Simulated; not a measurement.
# MgCu4: results and run times by method

MgCu4 has 5 atoms, and is taken here as neutral and with spin multiplicity 1. A run at the CCSD(T)/def2-SVP level (142 basis functions) needed 35 s, on 4 threads of an Arm Neoverse V1, building on an earlier run. Every run below took under a minute.

Neighbour distances: Cu–Cu 2.30 to 2.36 Å, Mg–Cu 2.42 to 2.56 Å. Single points, run with an electronic-structure code. Settings: no search from other starts; started from an earlier run. Each one ran with 4 threads of an Arm Neoverse V1.

| Method | Basis | Energy (hartree) | Correlation energy (hartree) | HOMO–LUMO gap (eV) | Dipole (D) | Wall time | Notes |
| --- | --- | --- | --- | --- | --- | --- | --- |
| PBE-D4 | def2-TZVP (212 functions) | −6761.19338 | – | 1.30 | 1.08 | 5.5 s | also forces |
| r²SCAN-D4 | def2-TZVP (212 functions) | −6762.18036 | – | 1.52 | – | 10 s |  |
| B3LYP-D4 | def2-TZVP (212 functions) | −6762.48101 | – | 2.20 | – | 9.0 s |  |
| LC-ωPBE | def2-TZVP (212 functions) | −6761.27492 | – | 5.74 | – | 6.5 s |  |
| PBE0-D4 | def2-TZVP (212 functions) | −6761.16296 | – | 2.45 | – | 10 s |  |
| B2PLYP | def2-TZVP (212 functions) | −6760.96708 | – | – | – | 15 s | 37 frozen orbitals |
| MP2 | def2-TZVP (212 functions) | −6757.30472 | −1.98180 | – | – | 10 s | 37 frozen orbitals |
| CCSD(T) | def2-SVP (142 functions) | −6755.60952 | −1.27155 | – | – | 35 s | 37 frozen orbitals |

No ratio to PBE-D4/def2-TZVP is drawn for the higher levels, since the runs differ in settings.

The CCSD(T)/def2-SVP run was launched with `dft run in.yaml --threads 4 --pin off --events-out ev --progress --plain --max-ram 8704MiB`.

Times are wall-clock times, each measured once on a host shared with other jobs, which makes it rough. The program was a development build of December 2026, and later builds may differ in speed. Results belong to these settings; their convergence is not shown here.
